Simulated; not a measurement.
# NHSOF: results and run times by method

NHSOF (SMILES ON=[S+]F) has 5 atoms, and is taken here with a charge of +1 and with spin multiplicity 1. A run at the CCSD(T)/def2-TZVPP level (149 basis functions) finished in 47 s, on 1 thread of an Arm Neoverse V1. Every run below took under a minute.

Neighbour distances: S–F 1.56 Å, N–S 1.57 Å, N–O 1.26 Å, O–H 0.99 Å. Single points, computed with an electronic-structure code. Each one ran with 1 thread of an Arm Neoverse V1.
- PBE0 (def2-TZVPD, 172 functions; also forces): 6.0 s; energy −627.91600 hartree, HOMO–LUMO gap 5.71 eV
- CCSD(T) (def2-TZVPP, 149 functions; 8 frozen orbitals): 47 s; energy −627.43174 hartree, correlation energy −0.90573 hartree

No ratio is drawn from the two times, since the runs differ in settings.

Another geometry was used too. Neighbour distances: S–F 1.59 Å, N–S 1.49 Å, N–O 1.28 Å, O–H 0.99 Å. Single point, computed with an electronic-structure code. Settings: def2-SVP (65 functions); no search from other starts. r²SCAN-D4 took 1.6 s on 1 thread of an Arm Neoverse V1. Result: energy −627.71112 hartree.

The CCSD(T)/def2-TZVPP run was launched with `dft run input.yaml --threads 1 --pin off --max-ram 2610MiB --events-out events.jsonl --progress --plain --runs-dir runs`.

Each time is the wall time of a single run on a host shared with other jobs, which makes it rough. The program was a development build of December 2026, and later builds may differ in speed. Unless noted, its times include a search for a lower state from other starts. Results belong to these settings; their convergence is not shown here.
